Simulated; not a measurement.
What r²SCAN and PBE0 cost for CHClGe

CHClGe has 4 atoms, and is taken here as neutral and with spin multiplicity 3, which need not be its ground state. A geometry optimisation at the PBE0/def2-TZVP level (122 basis functions) needed 23 s, on 1 thread of an AMD EPYC 9R45 (Zen 5). Every run below took under a minute.

Neighbour distances at the start: Ge–C 1.92 Å, C–Cl 1.64 Å, Ge–H 1.61 Å. Geometry optimisation, run with an electronic-structure code. Settings: def2-TZVP (122 functions); unrestricted. PBE0 took 23 s on 1 thread of an AMD EPYC 9R45 (Zen 5). Result: energy −2575.33172 hartree, dipole 0.58 D.

Another geometry was used too. Neighbour distances: Ge–C 1.77 Å, C–Cl 1.64 Å, Ge–H 1.56 Å. Single point, computed with an electronic-structure code. Settings: def2-SVP (69 functions); unrestricted; no search from other starts. r²SCAN-D4 took 1.7 s on 2 threads of an Arm Neoverse V1. Result: energy −2575.25827 hartree.

The PBE0/def2-TZVP run was launched with:
    dft run in.yaml --threads 1 --pin off --events-out ev --progress --plain --max-ram 2176MiB

Each time is the wall time of a single run on a shared host, where other jobs can slow it. The program was a development build of December 2026, and later builds may differ in speed. Unless noted, its times include a search for a lower state from other starts. The results hold for the settings shown, and need not be converged.
